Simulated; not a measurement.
# BSiH6OCl: results and run times by method

BSiH6OCl has 10 atoms, and is taken here as neutral and with spin multiplicity 1. A geometry optimisation at the B3LYP-D4/cc-pVDZ level (94 basis functions) needed 47 s, on 2 threads of an Intel Xeon Platinum 8488C (Sapphire Rapids). Every run below took under a minute.

Neighbour distances at the start include: B–Cl 1.76 Å, B–O 1.37 Å, Si–H 1.47 to 1.49 Å, O–H 0.97 Å. No bond of normal length joins BH2OCl and SiH4, which come within 2.08 Å. Geometry optimisation, computed with an electronic-structure code. Settings: 6-31G* (80 functions). PBE0 took 29 s on 1 thread of an Intel Xeon Platinum 8488C (Sapphire Rapids). Result: energy −852.99943 hartree, dipole 2.71 D.

Neighbour distances at the start include: B–Cl 1.78 Å, B–O 1.35 Å, Si–H 1.47 to 1.50 Å, O–H 0.97 Å. No bond of normal length joins BH2OCl and SiH4, which come within 1.87 Å. Geometry optimisation, run with an electronic-structure code. Settings: cc-pVDZ (94 functions). B3LYP-D4 took 47 s on 2 threads of an Intel Xeon Platinum 8488C (Sapphire Rapids). Result: energy −853.49893 hartree, dipole 2.53 D.

The B3LYP-D4/cc-pVDZ run was launched with `dft run input.yaml --threads 2 --pin off --max-ram 3072MiB --backend cpu --events-out ev --progress --plain --runs-dir out`.

Each time is the wall time of a single run on a shared host, where other jobs can slow it. The times of the program are those of a development build of December 2026. Unless noted, its times include a search for a lower state from other starts. Results belong to these settings; their convergence is not shown here.
